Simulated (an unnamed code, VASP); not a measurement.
# CO2: PBEsol and r²SCAN

The system is a crystal of composition CO2. A relaxation of cell and atoms at the r²SCAN+rVV10 level (6 atoms, 12×12×2 k mesh) took 38 s in the unnamed code, on 2 threads of an Intel Xeon 6975P-C (Granite Rapids).

Starting cell: 6 atoms, space group P6_3mc, edges of 2.345, 2.345 and 10.871 Å, angles of 90°, 90° and 120°, 8.63 Å³ per atom. Relaxation of cell and atoms, computed with the unnamed code. Further output: fields on a grid. Settings: plane waves to 500 eV with PAW; a 12×12×2 k mesh; no spin polarisation. r²SCAN+rVV10 took 38 s on 2 threads of an Intel Xeon 6975P-C (Granite Rapids). Result: relaxed volume 7.23 Å³/atom, gap 5.00 eV.

The cell is the same as at the start above. Single point with forces and stress, run with VASP 6.6.1. Settings: plane waves to 600 eV with PAW (C, O); a 9×9×2 k mesh; no spin polarisation; PBEsol. Result: gap 4.83 eV, pressure 0.6 GPa, largest force 0.041 eV/Å.

The r²SCAN+rVV10 run was launched with `dft run input.yaml --threads 2 --pin off --max-ram 2211MiB --backend cpu --events-out ev --progress --plain --runs-dir out`.

Each time is the wall time of a single run on a host shared with other jobs, which makes it rough. The times of the unnamed code are those of a development build of December 2026. Gaps are read on the k mesh, which can miss the band edges. Results belong to these settings; their convergence is not shown here.
